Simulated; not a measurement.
# How long does r²SCAN take for CH7GeSi?

CH7GeSi (SMILES [SiH3][CH-][GeH3]) has 10 atoms, and is taken here with a charge of −1 and with spin multiplicity 1. A run at the r²SCAN-D4/def2-SVPD level (138 basis functions) needed 2.7 s, on 2 threads of an Arm Neoverse V1.

Neighbour distances include: Ge–C 1.91 Å, Si–C 1.83 Å, Ge–H 1.54 to 1.58 Å, Si–H 1.49 to 1.51 Å. Single points, computed with an electronic-structure code. Hardware for each run: 2 threads of an Arm Neoverse V1.

| Method | Basis | Energy (hartree) | Wall time | Notes |
| --- | --- | --- | --- | --- |
| r²SCAN-D4 | def2-SVPD (138 functions) | −2408.35019 | 2.7 s | no search from other starts |
| HF | STO-3G (39 functions) | −2378.60700 | 0.20 s |  |

No cost ratio is given, since the runs differ in settings.

The r²SCAN-D4/def2-SVPD run was launched with `dft run input.yaml --threads 2 --pin off --max-ram 4350MiB --events-out events.jsonl --progress --plain --runs-dir runs`.

Each time is the wall time of a single run on a shared host, where other jobs can slow it. The program was a development build of December 2026, and later builds may differ in speed. Unless noted, its times include a search for a lower state from other starts. The results hold for the settings shown, and need not be converged.
